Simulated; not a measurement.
# The cost of calculations on LiLuTl2

The system is a crystal of composition LiLuTl2. A relaxation of cell and atoms at the r²SCAN level (4 atoms, 12×12×12 k mesh) needed 1.7 min, on 1 thread of an Arm Neoverse V1. Every run below took under five minutes.

Starting cell: 4 atoms, space group Fm-3m, edges of 5.087 Å, angles of 60°, 23.27 Å³ per atom. Relaxations of cell and atoms, computed with an electronic-structure code. Settings: a 12×12×12 k mesh; no spin polarisation.

| Method | Basis | Relaxed volume (Å³/atom) | Gap (eV) | Wall time | Hardware |
| --- | --- | --- | --- | --- | --- |
| PBE | PAW, 420 eV | 24.19 | none | 29 s | 1 thread, AMD EPYC 9R45 (Zen 5) |
| r²SCAN | PAW, 500 eV | 23.39 | none | 1.7 min | 1 thread, Arm Neoverse V1 |

No cost ratio is given, since the runs differ in hardware and settings.

The r²SCAN run was launched with `dft run input.yaml --threads 1 --pin off --max-ram 2560MiB --backend cpu --events-out ev --progress --plain --runs-dir out`.

Times are wall-clock times, each measured once on a shared host, where other jobs can slow it. The program was a development build of December 2026, and later builds may differ in speed. Results belong to these settings; their convergence is not shown here.
